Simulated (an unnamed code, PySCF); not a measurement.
How long does MP2 take for SF5?

SF5 has 6 atoms, and is taken here as neutral and with spin multiplicity 2. A geometry optimisation at the MP2/def2-TZVPD level (246 basis functions) finished in 77 s in the unnamed code, on 4 threads of an Intel Xeon 6975P-C (Granite Rapids).

Neighbour distances at the start: S–F 1.56 to 1.60 Å. Geometry optimisations, computed with the unnamed code. Settings: def2-TZVPD (246 functions); unrestricted.

Method   Energy (hartree)  Correlation energy (hartree)  Dipole (D)  Wall time  Hardware                                                Notes
LDA      −893.07682        –                             0.21        13 s       4 threads, Intel Xeon Platinum 8488C (Sapphire Rapids)
PBE      −896.94414        –                             0.20        13 s       4 threads, Intel Xeon 6975P-C (Granite Rapids)
r²SCAN   −897.34518        –                             0.25        27 s       4 threads, Intel Xeon 6975P-C (Granite Rapids)
HF       −894.83626        –                             0.41        33 s       4 threads, Intel Xeon Platinum 8375C (Ice Lake)
B3LYP    −897.56337        –                             0.27        48 s       4 threads, Intel Xeon Platinum 8488C (Sapphire Rapids)
PBE0     −896.94977        –                             0.26        43 s       4 threads, Intel Xeon Platinum 8259CL (Cascade Lake)
ωB97X-V  −897.32284        –                             0.27        71 s       4 threads, Intel Xeon Platinum 8488C (Sapphire Rapids)
B2PLYP   −897.16839        –                             –           2.1 min    4 threads, Intel Xeon 6975P-C (Granite Rapids)          10 frozen orbitals
MP2      −896.29406        −1.46401                      –           77 s       4 threads, Intel Xeon 6975P-C (Granite Rapids)          10 frozen orbitals

No ratio to PBE is drawn for the higher levels, because of different hardware or possibly different numbers of steps.

Another geometry was used too. Neighbour distances: S–F 1.54 to 1.60 Å. Single points, run with PySCF 2.14.0. Settings: unrestricted; density fitting. Each one ran with 2 threads of an Intel Xeon Platinum 8259CL (Cascade Lake).

Method     Basis                       Energy (hartree)  Correlation energy (hartree)  Dipole (D)  Notes
PBE-D4     def2-TZVPP (197 functions)  −896.93910        –                             0.20
r²SCAN-D4  def2-TZVPP (197 functions)  −897.34169        –                             0.24
PBE0-D4    def2-TZVPP (197 functions)  −896.94912        –                             0.27
PBE-QIDH   def2-TZVPP (197 functions)  −896.79534        –                             –           10 frozen orbitals
MP2        def2-TZVPP (197 functions)  −896.28023        −1.45471                      –           10 frozen orbitals
CCSD(T)    def2-SVP (88 functions)     −895.10145        −1.11522                      –           10 frozen orbitals

The MP2/def2-TZVPD run was launched with:
    dft run input.yaml --threads 4 --pin off --max-ram 12288MiB --backend cpu --events-out ev --progress --plain --runs-dir out

Times are wall-clock times, each measured once on a shared host, where other jobs can slow it. The times of the unnamed code are those of a development build of December 2026. Unless noted, its times include a search for a lower state from other starts. The results hold for the settings shown, and need not be converged.
